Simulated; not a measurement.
# What PBE and HSE06 cost for Si11N16

The system is a supercell of composition Si11N16 with a charge of −2 per cell. A run at the HSE06 level (27 atoms, 1×1×1 shifted k mesh) needed 5.9 s, on 8 threads of an Intel Xeon 6975P-C (Granite Rapids), building on an earlier run. Every run below took under ten seconds.

Cell: 27 atoms, edges of 7.663, 7.663 and 5.852 Å, angles of 90°, 90° and 120°, 11.02 Å³ per atom. Single points with forces, computed with an electronic-structure code. Settings: a 1×1×1 shifted k mesh; no spin polarisation. Each run used 8 threads of an Intel Xeon 6975P-C (Granite Rapids).

| Method | Basis | Gap (eV) | Largest force (eV/Å) | Wall time | Notes |
| --- | --- | --- | --- | --- | --- |
| PBE | PAW (an earlier set), 550 eV | 0.33 | 0.017 | 1.3 s |  |
| r²SCAN | PAW (an earlier set), 500 eV | 0.38 | 0.416 | 1.8 s |  |
| HSE06 | PAW (an earlier set), 420 eV | 1.02 | 0.504 | 5.9 s | started from an earlier run; also populations and analysis of states |

No ratio to PBE is drawn for r²SCAN or HSE06, since the runs differ in settings. At one k point in this cell, the results of HSE06 may be off.

The HSE06 run was launched with `dft run input.yaml --threads 8 --pin off --max-ram 19783MiB --backend cpu --events-out ev --progress --plain --runs-dir out`.

Times are wall-clock times, each measured once on a shared host, where other jobs can slow it. The program was a development build of December 2026, and later builds may differ in speed. Gaps lie between the cell's highest filled and lowest empty level on the k mesh. The 1×1×1 mesh is coarse, and a denser one would cost more. Results belong to these settings; their convergence is not shown here.
